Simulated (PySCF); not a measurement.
# C6H15PSi4: results and run times by method

C6H15PSi4 (SMILES [SiH3][Si]([SiH3])([SiH2]P)c1ccccc1) has 26 atoms, and is taken here as neutral and with spin multiplicity 1. An NMR calculation at the PBE0/pcSseg-1 level (297 basis functions) took 53 s in PySCF, on 2 threads of an Intel Xeon 6975P-C (Granite Rapids).

Neighbour distances include: Si–P 2.27 Å, Si–Si 2.34 Å, Si–C 1.89 Å, C–C 1.39 to 1.40 Å. NMR calculations, computed with PySCF 2.14.0 (with in-house routines). Settings: pcSseg-1 (297 functions); density fitting. Each one ran with 2 threads of an Intel Xeon 6975P-C (Granite Rapids).

| Method | Mean C shielding (ppm) | Mean H shielding (ppm) | HOMO–LUMO gap (eV) | Wall time | Notes |
| --- | --- | --- | --- | --- | --- |
| PBE0 | 46.9 | 26.54 | 6.06 | 53 s | also field gradients and fields on a grid |
| mPW1PW91 | 46.0 | 26.62 | 6.08 | 39 s |  |

No ratio is drawn from the two times, since the runs differ in settings.

Each time is the wall time of a single run on a host shared with other jobs, which makes it rough. The results hold for the settings shown, and need not be converged.
